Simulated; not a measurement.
CH2FS at 2 levels of theory: results, times and hardware

CH2FS (SMILES [F-].[H][C-]=[S+][H]) has 5 atoms, and is taken here with a charge of −1 and with spin multiplicity 1. A run at the r²SCAN-D4/def2-SVPD level (86 basis functions) took 1.3 s, on 2 threads of an Arm Neoverse V1. Every run below took under ten seconds.

Neighbour distances: C–S 1.65 Å, S–H 1.35 Å, C–H 1.12 Å. No bond of normal length joins CH2S and F, which come within 2.25 Å. Single points, computed with an electronic-structure code. Each run used 2 threads of an Arm Neoverse V1.

Method     Basis                     Energy (hartree)  Wall time  Notes
r²SCAN-D4  def2-SVPD (86 functions)  −536.95743        1.3 s      no search from other starts
HF         STO-3G (21 functions)     −529.26081        0.08 s

No cost ratio is given, since the runs differ in settings.

The r²SCAN-D4/def2-SVPD run was launched with:
    dft run input.yaml --threads 2 --pin off --max-ram 4350MiB --events-out events.jsonl --progress --plain --runs-dir runs

Times are wall-clock times, each measured once on a host shared with other jobs, which makes it rough. The program was a development build of December 2026, and later builds may differ in speed. Unless noted, its times include a search for a lower state from other starts. The results hold for the settings shown, and need not be converged.
